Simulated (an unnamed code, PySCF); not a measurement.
C5H10FNO at 3 levels of theory: results, times and hardware

C5H10FNO (SMILES CCC(F)C(=O)NC) has 18 atoms, and is taken here as neutral and with spin multiplicity 1. An NMR calculation at the CAM-B3LYP/pcSseg-1 level (186 basis functions) finished in PySCF, on 1 thread of an Arm Neoverse V1.

Neighbour distances include: C–F 1.39 Å, C–O 1.21 Å, C–N 1.34 to 1.44 Å, C–C 1.52 to 1.53 Å. Single points, run with the unnamed code. Each run used 4 threads of an Arm Neoverse V2.

Method     Basis                     Energy (hartree)  Wall time  Notes
r²SCAN-D4  def2-SVP (162 functions)  −425.84642        2.1 s      no search from other starts
HF         STO-3G (50 functions)     −418.46063        0.20 s

No cost ratio is given, since the runs differ in settings.

Neighbour distances include: C–F 1.39 Å, C–O 1.21 Å, C–N 1.34 to 1.44 Å, C–C 1.52 to 1.53 Å. NMR calculation with field gradients, computed with PySCF 2.14.0 (with in-house routines). Settings: pcSseg-1 (186 functions); density fitting; CAM-B3LYP. Result: mean C shielding 115.2 ppm, mean H shielding 29.05 ppm, HOMO–LUMO gap 10.78 eV.

The r²SCAN-D4/def2-SVP run was launched with:
    dft run input.yaml --threads 4 --pin off --max-ram 7830MiB --events-out events.jsonl --progress --plain --runs-dir runs

Times are wall-clock times, each measured once on a host shared with other jobs, which makes it rough. The times of the unnamed code are those of a development build of December 2026. Unless noted, its times include a search for a lower state from other starts. The results hold for the settings shown, and need not be converged.
